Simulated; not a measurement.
Timings for C3H9GaOSi: r²SCAN, CCSD(T) and more

C3H9GaOSi has 15 atoms, and is taken here as neutral and with spin multiplicity 1. A run at the CCSD(T)/def2-SVP level (151 basis functions) took 58 s, on 2 threads of an Arm Neoverse V2. Every run below took under a minute.

Neighbour distances include: Ga–Si 2.40 Å, Ga–O 1.83 Å, Ga–C 1.96 Å, C–O 1.34 Å. Single points, computed with an electronic-structure code. Each one ran with 2 threads of an Arm Neoverse V2.

Method   Basis                       Energy (hartree)  Correlation energy (hartree)  Wall time  Notes
MP2      def2-TZVPP (340 functions)  −2407.07197       −1.09386                      15 s       18 frozen orbitals
CCSD(T)  def2-SVP (151 functions)    −2406.40241       −0.99788                      58 s       18 frozen orbitals

No cost ratio is given, since the runs differ in settings.

Another geometry was used too. Neighbour distances include: Ga–Si 2.42 Å, Ga–O 1.77 Å, Ga–C 2.07 Å, C–O 1.35 Å. Single point, computed with an electronic-structure code. Settings: def2-SVP (151 functions); no search from other starts. r²SCAN-D4 took 3.3 s on 2 threads of an Arm Neoverse V2. Result: energy −2408.66590 hartree, HOMO–LUMO gap 3.29 eV.

The CCSD(T)/def2-SVP run was launched with:
    dft run input.yaml --threads 2 --pin off --max-ram 5220MiB --events-out events.jsonl --progress --plain --runs-dir runs

Times are wall-clock times, each measured once on a shared host, where other jobs can slow it. The times of the program are those of a development build of December 2026. Unless noted, its times include a search for a lower state from other starts. Results belong to these settings; their convergence is not shown here.
